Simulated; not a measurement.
Si16C15PH: results and run times by method

The system is a supercell of composition Si16C15PH. A run at the HSE06 level (33 atoms, 1×1×1 shifted k mesh) finished in 7.8 s, on one NVIDIA H100 GPU and 4 threads of an AMD EPYC 7R13 (Zen 3). Every run below took under ten seconds.

Cell: 33 atoms, edges of 6.156, 6.156 and 10.076 Å, angles of 90°, 90° and 120°, 10.02 Å³ per atom. Single points with forces, populations and analysis of states, computed with an electronic-structure code. Settings: a 1×1×1 shifted k mesh; no spin polarisation; symmetry off.

Method  Basis        Gap (eV)  Largest force (eV/Å)  Wall time  Hardware
r²SCAN  PAW, 500 eV  2.57      0.221                 7.3 s      4 threads, AMD EPYC 7R13 (Zen 3)
HSE06   PAW, 420 eV  –         0.174                 7.8 s      1 × NVIDIA H100 + 4 threads, AMD EPYC 7R13 (Zen 3)

No cost ratio is given, since the runs differ in hardware and settings. At one k point in this cell, the results of HSE06 may be off.

The HSE06 run was launched with:
    dft run in.yaml --threads 4 --pin off --max-ram 42750MiB --runs-dir r --events-out ev --progress --plain --backend cuda --devices 0, --max-vram 37GiB

Each time is the wall time of a single run on a host shared with other jobs, which makes it rough. Other jobs may have used the GPU too. The program was a development build of December 2026, and later builds may differ in speed. Gaps lie between the cell's highest filled and lowest empty level on the k mesh. The 1×1×1 mesh is coarse, and a denser one would cost more. Results belong to these settings; their convergence is not shown here.
